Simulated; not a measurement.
C4H8AlBr at 3 levels of theory: results, times and hardware

C4H8AlBr (SMILES C=C[CH2][Al]([CH3])[Br]) has 14 atoms, and is taken here as neutral and with spin multiplicity 1. A run at the CCSD(T)/def2-SVP level (146 basis functions) took 79 s, on 2 threads of an Intel Xeon at 2.5 GHz (Skylake/Cascade Lake). Every run below took under five minutes.

Neighbour distances: Al–Br 2.29 Å, Al–C 1.95 to 1.97 Å, C–C 1.34 to 1.50 Å, C–H 1.09 to 1.10 Å. Single points, run with an electronic-structure code. Each run used 2 threads of an Intel Xeon at 2.5 GHz (Skylake/Cascade Lake).

Method   Basis                       Energy (hartree)  Correlation energy (hartree)  Wall time  Notes
MP2      def2-TZVPP (326 functions)  −2971.62135       −1.02567                      36 s       18 frozen orbitals
CCSD(T)  def2-SVP (146 functions)    −2970.95393       −0.92946                      79 s       18 frozen orbitals

No ratio is drawn from the two times, since the runs differ in settings.

Another geometry was used too. Neighbour distances: Al–Br 2.27 Å, Al–C 1.98 to 2.01 Å, C–C 1.32 to 1.49 Å, C–H 1.08 to 1.10 Å. Single point, computed with an electronic-structure code. Settings: def2-SVP (146 functions); no search from other starts. r²SCAN-D4 took 6.0 s on 2 threads of an Intel Xeon at 2.5 GHz (Skylake/Cascade Lake). Result: energy −2973.24702 hartree, HOMO–LUMO gap 4.34 eV.

The CCSD(T)/def2-SVP run was launched with:
    dft run input.yaml --threads 2 --pin off --max-ram 5220MiB --events-out events.jsonl --progress --plain --runs-dir runs

Times are wall-clock times, each measured once on a host shared with other jobs, which makes it rough. The times of the program are those of a development build of December 2026. Unless noted, its times include a search for a lower state from other starts. Results belong to these settings; their convergence is not shown here.
